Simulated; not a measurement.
# What PBE and CCSD(T) cost for Ga3

Ga3 has 3 atoms, and is taken here with a charge of −1 and with spin multiplicity 1. A run at the CCSD(T)/def2-TZVPPD level (162 basis functions) needed 29 s, on 4 threads of an Arm Neoverse V2, building on an earlier run. Every run below took under a minute.

Neighbour distances: Ga–Ga 2.50 to 2.51 Å. Single points, run with an electronic-structure code. Settings: no search from other starts. Hardware for each run: 4 threads of an Arm Neoverse V2.

| Method | Basis | Energy (hartree) | Correlation energy (hartree) | HOMO–LUMO gap (eV) | Wall time | Notes |
| --- | --- | --- | --- | --- | --- | --- |
| PBE-D4 | def2-TZVPD (162 functions) | −5773.74325 | – | 0.56 | 1.6 s | started from an earlier run; also forces |
| B97M-V | def2-TZVPD (162 functions) | −5773.48232 | – | 0.76 | 6.0 s | started from an earlier run |
| r²SCAN-D4 | def2-TZVPD (162 functions) | −5774.56562 | – | 0.69 | 3.5 s | started from an earlier run |
| HF | 6-31G (81 functions) | −5768.74427 | – | 5.37 | 0.65 s |  |
| HSE06-D4 | def2-TZVPD (162 functions) | −5773.84201 | – | 1.07 | 2.5 s | started from an earlier run |
| PBE0-D4 | def2-TZVPD (162 functions) | −5773.84245 | – | 1.78 | 2.7 s | started from an earlier run |
| ωB97X-V | def2-TZVPD (162 functions) | −5774.03350 | – | 5.10 | 7.0 s | started from an earlier run |
| MP2 | def2-TZVPD (162 functions) | −5770.40990 | −0.67483 | – | 3.2 s | 27 frozen orbitals; started from an earlier run |
| RPA@PBE | def2-TZVPD (162 functions) | −5770.66139 | −0.99939 | – | 9.0 s | 27 frozen orbitals; started from an earlier run |
| CCSD(T) | def2-TZVPPD (162 functions) | −5770.43369 | −0.69863 | – | 29 s | 27 frozen orbitals; started from an earlier run |

No ratio to PBE-D4/def2-TZVPD is drawn for the higher levels, since the runs differ in settings. The highest filled level lies above zero in at least one run, where the extra charge is then held only by the finite basis.

The CCSD(T)/def2-TZVPPD run was launched with `dft run in.yaml --threads 4 --pin off --events-out ev --progress --plain --max-ram 3916MiB`.

Each time is the wall time of a single run on a host shared with other jobs, which makes it rough. The program was a development build of December 2026, and later builds may differ in speed. Results belong to these settings; their convergence is not shown here.
